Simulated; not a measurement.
# How long does PBE0 take for C3H3O?

C3H3O (SMILES C[C+]=C=O) has 7 atoms, and is taken here with a charge of +1 and with spin multiplicity 1. A geometry optimisation at the PBE0-D4/def2-TZVP level (142 basis functions) took 35 s, on 2 threads of an Intel Xeon 6975P-C (Granite Rapids).

Neighbour distances at the start: C–O 1.15 Å, C–C 1.29 to 1.38 Å, C–H 1.11 Å. Geometry optimisation, run with an electronic-structure code. Settings: def2-TZVP (142 functions). PBE0-D4 took 35 s on 2 threads of an Intel Xeon 6975P-C (Granite Rapids). Result: energy −190.86042 hartree.

Neighbour distances at the start: C–O 1.36 Å, C–C 1.20 to 1.51 Å, C–H 1.09 Å. Geometry optimisation, computed with an electronic-structure code. Settings: def2-SVP (71 functions). PBE-D4 took 8.0 s on 2 threads of an Arm Neoverse V1. Result: energy −190.53546 hartree.

The PBE0-D4/def2-TZVP run was launched with `dft run in.yaml --threads 2 --pin off --events-out ev --progress --plain --max-ram 4352MiB`.

Times are wall-clock times, each measured once on a host shared with other jobs, which makes it rough. The times of the program are those of a development build of December 2026. Unless noted, its times include a search for a lower state from other starts. Results belong to these settings; their convergence is not shown here.
